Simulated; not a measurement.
# The cost of calculations on C2H4Li

C2H4Li has 7 atoms, and is taken here with a charge of −1 and with spin multiplicity 1. A geometry optimisation at the PBE0-D4/def2-TZVPD level (127 basis functions) finished in 22 s, on 2 threads of an Arm Neoverse V1. Every run below took under a minute.

Neighbour distances: C–C 1.21 Å, Li–C 1.99 Å, C–H 1.08 Å, Li–H 1.51 Å. No bond of normal length joins C2H2Li, H and H, which come within 0.80 Å. Single points, run with an electronic-structure code. Each run used 2 threads of an Arm Neoverse V1.
- r²SCAN-D4 (def2-SVPD, 84 functions; no search from other starts): 1.1 s; energy −85.90917 hartree
- HF (STO-3G, 19 functions): 0.06 s; energy −84.22913 hartree

No ratio is drawn from the two times, since the runs differ in settings.

Neighbour distances at the start: C–C 1.25 Å, Li–C 2.03 Å, C–H 1.08 Å, Li–H 1.72 Å. No bond of normal length joins C2H2Li, H and H, which come within 0.78 Å. Geometry optimisation, run with an electronic-structure code. Settings: def2-TZVPD (127 functions). PBE0-D4 took 22 s on 2 threads of an Arm Neoverse V1. Result: energy −85.95697 hartree.

The PBE0-D4/def2-TZVPD run was launched with `dft run in.yaml --threads 2 --pin off --events-out ev --progress --plain --max-ram 4352MiB`.

Each time is the wall time of a single run on a shared host, where other jobs can slow it. The times of the program are those of a development build of December 2026. Unless noted, its times include a search for a lower state from other starts. The results hold for the settings shown, and need not be converged.
